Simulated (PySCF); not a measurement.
# Timings for C2H2F3Se: B3LYP and PBE0

C2H2F3Se (SMILES FC(F)(F)C[Se-]) has 8 atoms, and is taken here with a charge of −1 and with spin multiplicity 1. A TDDFT calculation at the PBE0/def2-SVPD level (166 basis functions) needed 18 s in PySCF, on 1 thread of an Arm Neoverse V1. Every run below took under a minute.

Neighbour distances: C–Se 1.94 Å, C–F 1.34 to 1.38 Å, C–C 1.49 Å, C–H 1.09 Å. TDDFT calculations with polarisability, computed with PySCF 2.14.0 (with in-house routines). Settings: density fitting. Each one ran with 1 thread of an Arm Neoverse V1.

| Method | Basis | Lowest singlet excitation (eV) | HOMO–LUMO gap (eV) | Wall time | Notes |
| --- | --- | --- | --- | --- | --- |
| B3LYP | ANO-RCC-VDZP (107 functions) | 3.34 | 4.18 | 9.2 s | 6 singlets |
| PBE0 | def2-SVPD (166 functions) | 3.51 | 4.55 | 18 s | 6 singlets and 2 triplets; also fields on a grid |

No cost ratio is given, since the runs differ in settings.

Times are wall-clock times, each measured once on a shared host, where other jobs can slow it. The results hold for the settings shown, and need not be converged.
